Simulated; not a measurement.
# The cost of calculations on CH4GeLi

CH4GeLi (SMILES [Li][GeH-][CH3]) has 7 atoms, and is taken here with a charge of −1 and with spin multiplicity 3, which need not be its ground state. A run at the CCSD(T)/def2-SVPD level (102 basis functions) finished in 20 s, on 2 threads of an Arm Neoverse V2. Every run below took under a minute.

Neighbour distances: Ge–C 2.03 Å, Li–Ge 2.54 Å, Ge–H 1.59 Å, C–H 1.10 Å. Single points, run with an electronic-structure code. Settings: unrestricted. Hardware for each run: 2 threads of an Arm Neoverse V2.

| Method | Basis | Energy (hartree) | Correlation energy (hartree) | Wall time | Notes |
| --- | --- | --- | --- | --- | --- |
| MP2 | def2-TZVPPD (181 functions) | −2123.49240 | −0.46855 | 3.3 s | 10 frozen orbitals |
| CCSD(T) | def2-SVPD (102 functions) | −2123.14115 | −0.42961 | 20 s | 10 frozen orbitals |

No cost ratio is given, since the runs differ in settings.

Another geometry was used too. Neighbour distances: Ge–C 2.05 Å, Li–Ge 2.63 Å, Ge–H 1.61 Å, C–H 1.10 to 1.11 Å. Single point, computed with an electronic-structure code. Settings: def2-TZVPD (144 functions); unrestricted. PBE0 took 3.3 s on 2 threads of an Arm Neoverse V2. Result: energy −2124.70324 hartree.

The CCSD(T)/def2-SVPD run was launched with `dft run input.yaml --threads 2 --pin off --max-ram 4350MiB --events-out events.jsonl --progress --plain --runs-dir runs`.

Times are wall-clock times, each measured once on a shared host, where other jobs can slow it. The program was a development build of December 2026, and later builds may differ in speed. Unless noted, its times include a search for a lower state from other starts. The results hold for the settings shown, and need not be converged.
